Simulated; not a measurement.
# VGa26As27 at 3 levels of theory: results, times and hardware

The system is a supercell of composition VGa26As27. A run at the HSE06 level (54 atoms, 1×1×1 shifted k mesh) finished in 2.4 min, on one NVIDIA H100 GPU and 2 threads of an AMD EPYC 7R13 (Zen 3), building on an earlier run.

Cell: 54 atoms, edges of 12.017 Å, angles of 60°, 22.72 Å³ per atom. Single points with forces, computed with an electronic-structure code. Settings: spin-polarised; total moment held. Each one ran with one NVIDIA H100 GPU and 2 threads of an AMD EPYC 7R13 (Zen 3).

| Method | Basis | k mesh | Gap (eV) | Largest force (eV/Å) | Net moment (μB) | Wall time | Notes |
| --- | --- | --- | --- | --- | --- | --- | --- |
| PBE | PAW (an earlier set), 420 eV | 2×2×2 shifted | 0.75 | 0.018 | 2.00 | 52 s | started from an earlier run; also populations, field gradients and analysis of states |
| r²SCAN | PAW (an earlier set), 500 eV | 2×2×2 shifted | 1.19 | 0.261 | 2.00 | 29 s |  |
| HSE06 | PAW (an earlier set), 420 eV | 1×1×1 shifted | – | 0.316 | – | 2.4 min | started from an earlier run; also populations, field gradients and analysis of states |

No ratio to PBE is drawn for r²SCAN or HSE06, since the runs differ in settings. At one k point in this cell, the results of HSE06 may be off.

Each time is the wall time of a single run on a host shared with other jobs, which makes it rough. Other jobs may have used the GPU too. The times of the program are those of a development build of December 2026. With spin, its times can include a search for a lower state. Gaps lie between the cell's highest filled and lowest empty level on the k mesh. Some runs may not have reached the lowest state. Results belong to these settings; their convergence is not shown here.
